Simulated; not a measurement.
# What PBE and r²SCAN cost for WMo3S8

The system is a crystal of composition WMo3S8. A run at the r²SCAN level (12 atoms, 6×6×4 k mesh) finished in 40 s, on 4 threads of an AMD EPYC 9R45 (Zen 5).

Cell: 12 atoms, space group P-6m2, edges of 6.373, 6.373 and 7.774 Å, angles of 90°, 90° and 120°, 22.78 Å³ per atom. Single points with forces and stress, computed with an electronic-structure code. Settings: no spin polarisation. Each one ran with 4 threads of an AMD EPYC 9R45 (Zen 5).

| Method | Basis | k mesh | Gap (eV) | Pressure (GPa) | Largest force (eV/Å) | Wall time | Notes |
| --- | --- | --- | --- | --- | --- | --- | --- |
| PBE | PAW, 420 eV | 3×3×2 | 1.52 | 0.0 | 0.004 | 1.0 s |  |
| r²SCAN | PAW, 500 eV | 6×6×4 | 1.61 | −1.1 | 0.229 | 40 s | also bands on a path, DOS, populations and fields on a grid |

No cost ratio is given, since the runs differ in settings.

The r²SCAN run was launched with `dft run input.yaml --threads 4 --pin off --max-ram 8192MiB --backend cpu --events-out ev --progress --plain --runs-dir out`.

Times are wall-clock times, each measured once on a host shared with other jobs, which makes it rough. The program was a development build of December 2026, and later builds may differ in speed. Gaps are read on the k mesh, which can miss the band edges. The results hold for the settings shown, and need not be converged.
